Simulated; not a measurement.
# SiNH6F: results and run times by method

SiNH6F has 9 atoms, and is taken here as neutral and with spin multiplicity 1. A run at the CCSD(T)/def2-TZVPP level (188 basis functions) took 49 s, on 2 threads of an Arm Neoverse V1. Every run below took under a minute.

Neighbour distances include: Si–F 1.61 Å, Si–N 1.70 Å, Si–H 1.48 Å, N–H 1.01 Å. No bond of normal length joins SiNH4F and H2, which come within 2.72 Å. Single points, computed with an electronic-structure code. Hardware for each run: 2 threads of an Arm Neoverse V1.

| Method | Basis | Energy (hartree) | Correlation energy (hartree) | HOMO–LUMO gap (eV) | Wall time | Notes |
| --- | --- | --- | --- | --- | --- | --- |
| LDA | def2-TZVPP (188 functions) | −445.53397 | – | – | 1.1 s |  |
| PBE-D4 | def2-TZVPP (188 functions) | −447.51986 | – | – | 1.7 s |  |
| B97M-V | def2-TZVPP (188 functions) | −447.72196 | – | – | 7.5 s |  |
| r²SCAN-D4 | def2-TZVPP (188 functions) | −447.74321 | – | – | 3.1 s |  |
| HF | STO-3G (25 functions) | −440.84803 | – | – | 0.10 s |  |
| B3LYP-D4 | def2-TZVPP (188 functions) | −447.88388 | – | – | 2.5 s |  |
| PBE0-D4 | def2-TZVPP (188 functions) | −447.55694 | – | 8.74 | 2.4 s |  |
| ωB97M-V | def2-TZVPP (188 functions) | −447.76003 | – | – | 8.0 s |  |
| PBE-QIDH | def2-TZVPP (188 functions) | −447.45639 | – | – | 4.3 s | 7 frozen orbitals |
| MP2 | def2-QZVPP (364 functions) | −447.16268 | −0.67642 | – | 15 s | 7 frozen orbitals |
| RPA@PBE | def2-TZVPP (188 functions) | −447.46038 | −1.03266 | – | 4.0 s | 7 frozen orbitals |
| CCSD(T) | def2-TZVPP (188 functions) | −447.14303 | −0.67478 | – | 49 s | 7 frozen orbitals |

On like hardware and at like settings, PBE-QIDH/def2-TZVPP took about 2.5 times as long as PBE-D4/def2-TZVPP, RPA@PBE/def2-TZVPP about 2.4 times and CCSD(T)/def2-TZVPP about 29 times. No ratio to PBE-D4/def2-TZVPP is drawn for MP2/def2-QZVPP, since the runs differ in settings.

The CCSD(T)/def2-TZVPP run was launched with `dft run in.yaml --threads 2 --pin off --events-out ev --progress --plain --max-ram 4352MiB`.

Each time is the wall time of a single run on a shared host, where other jobs can slow it. The program was a development build of December 2026, and later builds may differ in speed. Unless noted, its times include a search for a lower state from other starts. Results belong to these settings; their convergence is not shown here.
